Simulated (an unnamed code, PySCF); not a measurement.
Timings for BSiNH5Cl3: PBE, CCSD(T) and more

BSiNH5Cl3 (SMILES [SiH3][NH2+][B-](Cl)(Cl)Cl) has 11 atoms, and is taken here as neutral and with spin multiplicity 1. A run at the CCSD(T)/def2-TZVPP level (300 basis functions) took 7.5 min in the unnamed code, on 4 threads of an Arm Neoverse V1.

Neighbour distances include: B–Cl 1.83 to 1.84 Å, Si–N 1.83 Å, B–N 1.61 Å, Si–H 1.47 to 1.48 Å. Single points, computed with the unnamed code. Hardware for each run: 4 threads of an Arm Neoverse V1.

Method      Basis                       Energy (hartree)  Correlation energy (hartree)  HOMO–LUMO gap (eV)  Dipole (D)  Wall time  Notes
BLYP-D4     def2-TZVPP (300 functions)  −1752.92227       –                             4.95                –           3.6 s
revPBE-D4   def2-TZVPP (300 functions)  −1752.64411       –                             5.07                –           3.6 s
B97M-V      def2-TZVPP (300 functions)  −1752.52654       –                             5.62                –           15 s
r²SCAN-D4   def2-TZVPP (300 functions)  −1752.79448       –                             5.78                5.83        9.0 s      also forces
HSE06-D4    def2-TZVPP (300 functions)  −1752.25536       –                             6.47                –           7.5 s
PBE0-D4     def2-TZVPP (300 functions)  −1752.29077       –                             7.24                –           7.0 s
r²SCANh-D4  def2-TZVPP (300 functions)  −1752.78670       –                             6.57                –           11 s
PBE-QIDH    def2-TZVPP (300 functions)  −1751.94104       –                             –                   –           11 s       22 frozen orbitals
MP2         def2-QZVPP (544 functions)  −1750.89806       −1.12531                      –                   –           43 s       22 frozen orbitals
RPA@PBE     def2-TZVPP (300 functions)  −1751.36660       −1.71788                      –                   –           9.0 s      22 frozen orbitals
CCSD(T)     def2-TZVPP (300 functions)  −1750.87273       −1.15062                      –                   –           7.5 min    22 frozen orbitals

With matching settings and hardware, PBE-QIDH/def2-TZVPP took about 2.9 times as long as BLYP-D4/def2-TZVPP, RPA@PBE/def2-TZVPP about 2.5 times and CCSD(T)/def2-TZVPP about 120 times. No ratio to BLYP-D4/def2-TZVPP is drawn for r²SCAN-D4/def2-TZVPP or MP2/def2-QZVPP, since the runs differ in settings.

Neighbour distances include: B–Cl 1.83 to 1.84 Å, Si–N 1.83 Å, B–N 1.61 Å, Si–H 1.47 to 1.48 Å. Single points, run with PySCF 2.14.0. Settings: density fitting. Hardware for each run: 2 threads of an Intel Xeon 6975P-C (Granite Rapids).

Method     Basis                       Energy (hartree)  Correlation energy (hartree)  HOMO–LUMO gap (eV)  Dipole (D)  Notes
PBE-D4     def2-TZVPP (300 functions)  −1752.13709       –                             5.02                5.64
r²SCAN-D4  def2-TZVPP (300 functions)  −1752.79475       –                             5.78                5.83
PBE0-D4    def2-TZVPP (300 functions)  −1752.29083       –                             7.24                5.88
PBE-QIDH   def2-TZVPP (300 functions)  −1751.94090       –                             –                   –           22 frozen orbitals
MP2        def2-TZVPP (300 functions)  −1750.75532       −1.03337                      –                   –           22 frozen orbitals
CCSD(T)    def2-SVP (125 functions)    −1749.92459       −0.86391                      –                   –           22 frozen orbitals

The CCSD(T)/def2-TZVPP run was launched with:
    dft run in.yaml --threads 4 --pin off --events-out ev --progress --plain --max-ram 11315MiB

Each time is the wall time of a single run on a shared host, where other jobs can slow it. The unnamed code was a development build of December 2026, and later builds may differ in speed. Unless noted, its times include a search for a lower state from other starts. Results belong to these settings; their convergence is not shown here.
